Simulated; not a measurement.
MgSiP2: results and run times by method

The system is a crystal of composition MgSiP2. A run at the G₀W₀@PBE level (4 atoms, 4×4×2 k mesh) took 15 s, on one NVIDIA H100 GPU and 2 threads of an AMD EPYC 7R13 (Zen 3). Every run below took under ten minutes.

Cell: 4 atoms, space group P-4m2, edges of 3.747, 3.747 and 5.916 Å, angles of 90°, 20.77 Å³ per atom. Single points, computed with an electronic-structure code. Settings: no spin polarisation.

Method      Basis                                k mesh  Gap (eV)  Pressure (GPa)  Largest force (eV/Å)  Correlation energy (eV/atom)  Wall time  Hardware                                            Notes
PBE         PAW, 420 eV                          8×8×4   0.75      1.3             0.075                 –                             4.4 s      2 threads, Arm Neoverse V1                          also forces, stress and bands on a path
r²SCAN      PAW, 500 eV                          6×6×4   1.00      0.0             0.002                 –                             5.9 s      2 threads, Arm Neoverse V1                          also forces and stress
HSE06       PAW, 420 eV                          4×4×2   1.51      −0.1            0.084                 –                             9.2 s      4 threads, Arm Neoverse V1                          also forces and stress
RPA@PBE     norm-conserving potentials, 1143 eV  4×4×2   –         –               –                     −7.948                        5.6 min    1 × NVIDIA H100 + 2 threads, AMD EPYC 7R13 (Zen 3)  response to 221 eV, extrapolated; also fields on a grid
G₀W₀@HSE06  PAW, 420 eV                          4×4×2   1.89      –               –                     –                             75 s       1 × NVIDIA H100 + 2 threads, AMD EPYC 7R13 (Zen 3)  455 empty bands; screening to 180 eV; contour deformation
G₀W₀@PBE    PAW, 420 eV                          4×4×2   1.50      –               –                     –                             15 s       1 × NVIDIA H100 + 2 threads, AMD EPYC 7R13 (Zen 3)  455 empty bands; screening to 180 eV; plasmon pole
G₀W₀@PBE0   PAW, 420 eV                          4×4×2   2.10      –               –                     –                             57 s       1 × NVIDIA H100 + 2 threads, AMD EPYC 7R13 (Zen 3)  455 empty bands; screening to 180 eV; contour deformation

No ratio to PBE is drawn for the higher levels, since the runs differ in hardware or settings. The 1.89 eV of G₀W₀@HSE06 is a quasiparticle gap; its starting point has 1.51 eV.

Starting cell: 8 atoms, space group P-4m2, edges of 3.815, 3.815 and 11.733 Å, angles of 90°, 21.35 Å³ per atom. Relaxation of cell and atoms, run with an electronic-structure code. Further output: fields on a grid. Settings: plane waves to 500 eV with PAW; a 6×6×2 k mesh; no spin polarisation. r²SCAN took 42 s on 2 threads of an AMD EPYC 7R13 (Zen 3). Result: relaxed volume 20.97 Å³/atom, no gap.

The r²SCAN (relaxation) run was launched with:
    dft run input.yaml --threads 2 --pin off --max-ram 20275MiB --backend cpu --events-out ev --progress --plain --runs-dir out

Times are wall-clock times, each measured once on a shared host, where other jobs can slow it. Other jobs may have used the GPU too. The times of the program are those of a development build of December 2026. Gaps are read on the k mesh, which can miss the band edges. Results belong to these settings; their convergence is not shown here.
